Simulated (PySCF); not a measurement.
C2H3EuN at 2 levels of theory: results, times and hardware

C2H3EuN has 7 atoms, and is taken here with a charge of +3 and with spin multiplicity 1. A run at the TPSS level (90 basis functions) needed 6.2 s in PySCF, on 2 threads of an Arm Neoverse V1, building on an earlier run. Every run below took under ten seconds.

Neighbour distances include: Eu–N 2.16 Å, Eu–C 3.35 Å, C–N 1.19 Å, C–C 1.40 Å. Single points with forces, run with PySCF 2.14.0. Settings: Eu lcecp-1-SVP with ECP52, N def2-SVP, C def2-SVP, H def2-SVP (90 functions); density fitting; 6 f electrons in the core, outside the multiplicity; started from an earlier run. Each run used 2 threads of an Arm Neoverse V1.

Method  Energy (hartree)  HOMO–LUMO gap (eV)  Wall time
TPSS    −166.76980        3.78                6.2 s
HF      −165.56683        12.05               1.6 s

No cost ratio is given, because of a start from an earlier run.

The TPSS run was launched with:
    OMP_NUM_THREADS=2 python run.py

Times are wall-clock times, each measured once on a host shared with other jobs, which makes it rough. The results hold for the settings shown, and need not be converged.
